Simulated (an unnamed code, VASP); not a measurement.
# Timings for GeSi15C16: HSE06

The system is a periodic cell of composition GeSi15C16. A run at the HSE06 level (64 atoms, 1×1×1 k mesh) needed 2.8 min in VASP, on one NVIDIA H100 GPU and 1 MPI rank on an AMD EPYC 7R13 (Zen 3).

Cell: 64 atoms, space group Cmm2, edges of 8.739 Å, angles of 90°, 10.43 Å³ per atom. Single point with forces and stress, computed with VASP 6.6.1. Settings: plane waves to 520 eV with PAW (C, Ge_d, Si); a 1×1×1 k mesh; no spin polarisation. HSE06 (PRECFOCK = Fast) took 2.8 min on one NVIDIA H100 GPU and 1 MPI rank on an AMD EPYC 7R13 (Zen 3). Result: gap 2.24 eV, pressure −1.6 GPa, largest force 0.126 eV/Å.

The time of HSE06 includes a first step with PBE, which took 35 s. A busy host probably lengthened the run of HSE06.

Starting cell: 64 atoms, space group P1, edges of 8.739 Å, angles of 90°, 10.43 Å³ per atom. Relaxation of the atoms and part of the cell, run with the unnamed code. Further output: populations. Settings: plane waves to 420 eV with PAW; a 1×1×1 shifted k mesh; no spin polarisation; symmetry off; PBEsol. Result: relaxed volume 10.43 Å³/atom, gap 2.36 eV.

Each step of the HSE06 run was launched with `mpirun -np 1 vasp_gam > vasp.out`.

Times are wall-clock times, each measured once on a host shared with other jobs, which makes it rough. Other jobs may have used the GPU too. Gaps are read on the k mesh, which can miss the band edges. The 1×1×1 mesh is coarse, and a denser one would cost more. The results hold for the settings shown, and need not be converged.
